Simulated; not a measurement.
What PBE and r²SCAN cost for Ti2PdS2

The system is a crystal of composition Ti2PdS2. A run at the r²SCAN level (5 atoms, 14×14×14 k mesh) needed 48 s, on 1 thread of an Intel Xeon Platinum 8488C (Sapphire Rapids).

Cell: 5 atoms, space group I4/mmm, edges of 7.541 Å, angles of 154.9°, 154.9° and 35.9°, 15.46 Å³ per atom. Single points with forces and stress, computed with an electronic-structure code. Settings: a 14×14×14 k mesh; no spin polarisation. Each run used 1 thread of an Intel Xeon Platinum 8488C (Sapphire Rapids).

Method  Basis        Gap (eV)  Pressure (GPa)  Largest force (eV/Å)  Wall time  Notes
PBE     PAW, 420 eV  none      0.0             0.001                 96 s       also bands on a path, DOS, Bader charges, populations and fields on a grid
r²SCAN  PAW, 500 eV  none      −1.3            0.198                 48 s

No ratio is drawn from the two times, since the runs differ in settings.

The r²SCAN run was launched with:
    dft run input.yaml --threads 1 --pin off --max-ram 2560MiB --backend cpu --events-out ev --progress --plain --runs-dir out

Each time is the wall time of a single run on a host shared with other jobs, which makes it rough. The program was a development build of December 2026, and later builds may differ in speed. The results hold for the settings shown, and need not be converged.
